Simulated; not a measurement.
# CH2MgOS at 6 levels of theory: results, times and hardware

CH2MgOS has 6 atoms, and is taken here as neutral and with spin multiplicity 1. A run at the CCSD(T)/def2-TZVPP level (164 basis functions) finished in 46 s, on 2 threads of an Arm Neoverse V1. Every run below took under a minute.

Neighbour distances include: Mg–S 2.28 Å, Mg–O 2.03 Å, Mg–C 2.04 Å, C–O 1.25 Å. Single points, computed with an electronic-structure code. Settings: def2-TZVPP (164 functions). Hardware for each run: 2 threads of an Arm Neoverse V1.
- PBE-D4: 1.6 s; energy −712.45614 hartree
- r²SCAN-D4: 3.7 s; energy −712.76508 hartree
- B3LYP-D4: 2.8 s; energy −712.92499 hartree
- PBE0-D4: 2.5 s; energy −712.50600 hartree, HOMO–LUMO gap 4.90 eV
- ωB97M-V: 8.5 s; energy −712.81126 hartree
- CCSD(T) (8 frozen orbitals): 46 s; energy −711.93507 hartree, correlation energy −0.81645 hartree

At the same numerical settings on the same kind of machine, r²SCAN-D4 took about 2.3 times as long as PBE-D4, ωB97M-V about 5.3 times and CCSD(T) about 29 times.

The CCSD(T) run was launched with `dft run in.yaml --threads 2 --pin off --events-out ev --progress --plain --max-ram 4352MiB`.

Each time is the wall time of a single run on a host shared with other jobs, which makes it rough. The program was a development build of December 2026, and later builds may differ in speed. Unless noted, its times include a search for a lower state from other starts. Results belong to these settings; their convergence is not shown here.
